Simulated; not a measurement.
# Timings for C2H4GaN: LDA, CCSD(T) and more

C2H4GaN has 8 atoms, and is taken here as neutral and with spin multiplicity 1. A run at the CCSD(T)/def2-TZVPP level (197 basis functions) took 67 s, on 2 threads of an AMD EPYC 9R14 (Zen 4). Every run below took under five minutes.

Neighbour distances include: Ga–C 2.04 Å, C–N 1.36 Å, C–C 1.35 Å, N–H 1.00 to 1.01 Å. Single points, computed with an electronic-structure code. Hardware for each run: 2 threads of an AMD EPYC 9R14 (Zen 4).

| Method | Basis | Energy (hartree) | Correlation energy (hartree) | HOMO–LUMO gap (eV) | Dipole (D) | Wall time | Notes |
| --- | --- | --- | --- | --- | --- | --- | --- |
| LDA | def2-TZVPP (197 functions) | −2054.03636 | – | 2.88 | – | 1.2 s |  |
| BLYP-D4 | def2-TZVPP (197 functions) | −2058.27884 | – | 2.92 | – | 1.8 s |  |
| B97M-V | def2-TZVPP (197 functions) | −2057.85717 | – | 3.22 | – | 7.0 s |  |
| r²SCAN-D4 | def2-TZVPP (197 functions) | −2058.14574 | – | 3.30 | 2.18 | 4.1 s | also forces |
| HSE06-D4 | def2-TZVPP (197 functions) | −2057.82101 | – | 3.93 | – | 2.8 s |  |
| PBE0-D4 | def2-TZVPP (197 functions) | −2057.82915 | – | 4.68 | – | 2.5 s |  |
| r²SCANh-D4 | def2-TZVPP (197 functions) | −2058.12762 | – | 3.94 | – | 4.1 s |  |
| B2PLYP | def2-TZVPP (197 functions) | −2057.75815 | – | – | – | 5.5 s | 12 frozen orbitals |
| MP2 | def2-QZVPP (380 functions) | −2056.83990 | −1.02170 | – | – | 19 s | 12 frozen orbitals |
| RPA@PBE | def2-TZVPP (197 functions) | −2056.88956 | −1.17348 | – | – | 4.5 s | 12 frozen orbitals |
| CCSD(T) | def2-TZVPP (197 functions) | −2056.56355 | −0.79141 | – | – | 67 s | 12 frozen orbitals |

At the same numerical settings on the same kind of machine, B2PLYP/def2-TZVPP took about 4.4 times as long as LDA/def2-TZVPP, RPA@PBE/def2-TZVPP about 3.6 times and CCSD(T)/def2-TZVPP about 54 times. No ratio to LDA/def2-TZVPP is drawn for r²SCAN-D4/def2-TZVPP or MP2/def2-QZVPP, since the runs differ in settings.

The CCSD(T)/def2-TZVPP run was launched with `dft run in.yaml --threads 2 --pin off --events-out ev --progress --plain --max-ram 4352MiB`.

Each time is the wall time of a single run on a shared host, where other jobs can slow it. The program was a development build of December 2026, and later builds may differ in speed. Unless noted, its times include a search for a lower state from other starts. Results belong to these settings; their convergence is not shown here.
